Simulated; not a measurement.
# What r²SCAN and CCSD(T) cost for C2H7AlO2

C2H7AlO2 has 12 atoms, and is taken here as neutral and with spin multiplicity 1. A run at the CCSD(T)/def2-SVP level (109 basis functions) finished in 5.4 s, on 2 threads of an Intel Xeon 6975P-C (Granite Rapids). Every run below took under ten seconds.

Neighbour distances include: Al–O 1.71 to 1.98 Å, Al–C 1.95 to 1.96 Å, C–O 1.53 Å, O–H 0.96 to 0.97 Å. Single points, run with an electronic-structure code. Each one ran with 2 threads of an Intel Xeon 6975P-C (Granite Rapids).

| Method | Basis | Energy (hartree) | Correlation energy (hartree) | HOMO–LUMO gap (eV) | Dipole (D) | Wall time | Notes |
| --- | --- | --- | --- | --- | --- | --- | --- |
| PBE0 | def2-TZVPD (260 functions) | −473.08786 | – | 6.78 | 2.93 | 5.7 s | also forces |
| MP2 | def2-TZVPP (264 functions) | −472.53289 | −0.91809 | – | – | 3.9 s | 9 frozen orbitals |
| CCSD(T) | def2-SVP (109 functions) | −472.04111 | −0.79217 | – | – | 5.4 s | 9 frozen orbitals |

No ratio to PBE0/def2-TZVPD is drawn for MP2/def2-TZVPP or CCSD(T)/def2-SVP, since the runs differ in settings.

Another geometry was used too. Neighbour distances include: Al–O 1.64 to 1.90 Å, Al–C 1.99 to 2.00 Å, C–O 1.49 Å, O–H 0.94 to 0.96 Å. Single point, computed with an electronic-structure code. Settings: def2-SVP (109 functions); no search from other starts. r²SCAN-D4 took 1.0 s on 2 threads of an Intel Xeon 6975P-C (Granite Rapids). Result: energy −472.93938 hartree, HOMO–LUMO gap 6.36 eV.

The CCSD(T)/def2-SVP run was launched with `dft run input.yaml --threads 2 --pin off --max-ram 5220MiB --events-out events.jsonl --progress --plain --runs-dir runs`.

Times are wall-clock times, each measured once on a shared host, where other jobs can slow it. The program was a development build of December 2026, and later builds may differ in speed. Unless noted, its times include a search for a lower state from other starts. The results hold for the settings shown, and need not be converged.
